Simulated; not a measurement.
# C8H22N4W at 4 levels of theory: results, times and hardware

C8H22N4W has 35 atoms, and is taken here as neutral and with spin multiplicity 1. A run at the MP2/def2-SVP level (310 basis functions) took 15 s, on 4 threads of an Arm Neoverse V2, building on an earlier run. Every run below took under a minute.

Neighbour distances include: W–N 1.76 to 1.97 Å, C–N 1.43 Å, C–C 1.53 Å, N–H 1.01 Å. Single points, computed with an electronic-structure code. Settings: no search from other starts; core potential; started from an earlier run. Each one ran with 4 threads of an Arm Neoverse V2.

| Method | Basis | Energy (hartree) | Correlation energy (hartree) | HOMO–LUMO gap (eV) | Wall time | Notes |
| --- | --- | --- | --- | --- | --- | --- |
| PBE-D4 | def2-SVP (310 functions) | −603.31817 | – | 4.14 | 7.0 s |  |
| r²SCAN-D4 | def2-TZVP (544 functions) | −604.28976 | – | 4.57 | 24 s |  |
| PBE0-D4 | def2-SVP (310 functions) | −603.32042 | – | 6.18 | 14 s |  |
| MP2 | def2-SVP (310 functions) | −601.86569 | −2.25640 | – | 15 s | 12 frozen orbitals |

No ratio to PBE-D4/def2-SVP is drawn for r²SCAN-D4/def2-TZVP, PBE0-D4/def2-SVP or MP2/def2-SVP, because of different settings or a start from an earlier run.

The MP2/def2-SVP run was launched with `dft run in.yaml --threads 4 --pin off --events-out ev --progress --plain --max-ram 6963MiB`.

Each time is the wall time of a single run on a host shared with other jobs, which makes it rough. The program was a development build of December 2026, and later builds may differ in speed. Results belong to these settings; their convergence is not shown here.
